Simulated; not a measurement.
# TaHO2 at 10 levels of theory: results, times and hardware

TaHO2 has 4 atoms, and is taken here as neutral and with spin multiplicity 3, which need not be its ground state. A run at the CCSDT(Q)/def2-SVP level (65 basis functions) needed 20 s, on one NVIDIA H100 GPU and 2 threads of an AMD EPYC 7R13 (Zen 3).

Neighbour distances: Ta–O 1.72 Å, Ta–H 1.78 Å. Single points, run with an electronic-structure code. Settings: def2-SVP (65 functions); unrestricted; core potential.

| Method | Energy (hartree) | Correlation energy (hartree) | Wall time | Hardware | Notes |
| --- | --- | --- | --- | --- | --- |
| PBE | −207.78522 | – | 10 s | 1 thread, AMD EPYC 7R13 (Zen 3) |  |
| r²SCAN | −207.85318 | – | 17 s | 1 thread, AMD EPYC 7R13 (Zen 3) |  |
| HF | −206.50712 | – | 3.7 s | 1 thread, AMD EPYC 7R13 (Zen 3) |  |
| B3LYP | −207.91150 | – | 8.0 s | 1 thread, AMD EPYC 7R13 (Zen 3) |  |
| PBE0 | −207.71273 | – | 8.0 s | 1 thread, AMD EPYC 7R13 (Zen 3) |  |
| ωB97M-V | −207.74086 | – | 40 s | 1 thread, AMD EPYC 7R13 (Zen 3) |  |
| B2PLYP | −207.57196 | – | 15 s | 1 thread, AMD EPYC 7R13 (Zen 3) | 6 frozen orbitals |
| RPA@PBE | −207.22588 | −0.79367 | 15 s | 1 thread, AMD EPYC 7R13 (Zen 3) | 6 frozen orbitals |
| CCSD(T) | −207.02945 | −0.52233 | 26 s | 1 thread, AMD EPYC 7R13 (Zen 3) | 6 frozen orbitals |
| CCSDT(Q) | −207.03444 | −0.52731 | 20 s | 1 × NVIDIA H100 + 2 threads, AMD EPYC 7R13 (Zen 3) | 6 frozen orbitals |

No ratio to PBE is drawn for the higher levels, because of different hardware or searches for a lower state. ⟨S²⟩ of the unrestricted determinant reaches 2.21, against 2.00 for a pure spin state. CCSDT(Q) lies 4.99 millihartree below CCSD(T). The T1 diagnostic reaches 0.050, so coupled cluster is less dependable here than usual.

The CCSDT(Q) run was launched with `dft run in.yaml --threads 2 --pin off --events-out ev --progress --plain --max-ram 15360MiB --backend cuda --devices 0, --max-vram 18GiB`.

Times are wall-clock times, each measured once on a shared host, where other jobs can slow it. Other jobs may have used the GPU too. The program was a development build of December 2026, and later builds may differ in speed. Unless noted, its times include a search for a lower state from other starts. The results hold for the settings shown, and need not be converged.
